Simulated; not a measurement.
# The cost of calculations on C5H8BCl

C5H8BCl (SMILES BC1=CC(CCl)C1) has 15 atoms, and is taken here as neutral and with spin multiplicity 1. A run at the r²SCAN-D4/def2-SVP level (142 basis functions) finished in 1.9 s, on 4 threads of an Arm Neoverse V1. Every run below took under ten seconds.

Neighbour distances include: C–Cl 1.79 Å, C–C 1.35 to 1.55 Å, B–C 1.53 Å, C–H 1.08 to 1.09 Å. Single points, run with an electronic-structure code. Hardware for each run: 4 threads of an Arm Neoverse V1.

| Method | Basis | Energy (hartree) | Wall time | Notes |
| --- | --- | --- | --- | --- |
| r²SCAN-D4 | def2-SVP (142 functions) | −679.84519 | 1.9 s | no search from other starts |
| HF | STO-3G (47 functions) | −670.57524 | 0.20 s |  |

No cost ratio is given, since the runs differ in settings.

The r²SCAN-D4/def2-SVP run was launched with `dft run input.yaml --threads 4 --pin off --max-ram 7830MiB --events-out events.jsonl --progress --plain --runs-dir runs`.

Each time is the wall time of a single run on a shared host, where other jobs can slow it. The program was a development build of December 2026, and later builds may differ in speed. Unless noted, its times include a search for a lower state from other starts. Results belong to these settings; their convergence is not shown here.
